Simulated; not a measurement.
# What PBE and r²SCANh cost for GeH2OF4

GeH2OF4 has 8 atoms, and is taken here as neutral and with spin multiplicity 1. A geometry optimisation at the r²SCANh-D4/def2-SVP level (112 basis functions) finished in 27 s, on 4 threads of an Arm Neoverse V1. Every run below took under a minute.

Neighbour distances at the start: Ge–F 1.69 to 1.70 Å, O–H 0.97 to 0.98 Å. No bond of normal length joins GeF4 and H2O, which come within 2.12 Å. Geometry optimisation, computed with an electronic-structure code. Settings: def2-SVP (112 functions). r²SCANh-D4 took 27 s on 4 threads of an Arm Neoverse V1. Result: energy −2552.07915 hartree, dipole 4.81 D.

Neighbour distances at the start: Ge–F 1.71 to 1.73 Å, O–H 0.98 to 0.99 Å. No bond of normal length joins GeF4 and H2O, which come within 2.12 Å. Geometry optimisation, computed with an electronic-structure code. Settings: def2-SVP (112 functions). PBE took 9.9 s on 2 threads of an Intel Xeon 6975P-C (Granite Rapids). Result: energy −2551.54786 hartree, dipole 4.28 D.

The r²SCANh-D4 run was launched with `dft run input.yaml --threads 4 --pin off --max-ram 5120MiB --backend cpu --events-out ev --progress --plain --runs-dir out`.

Each time is the wall time of a single run on a host shared with other jobs, which makes it rough. The times of the program are those of a development build of December 2026. Unless noted, its times include a search for a lower state from other starts. Results belong to these settings; their convergence is not shown here.
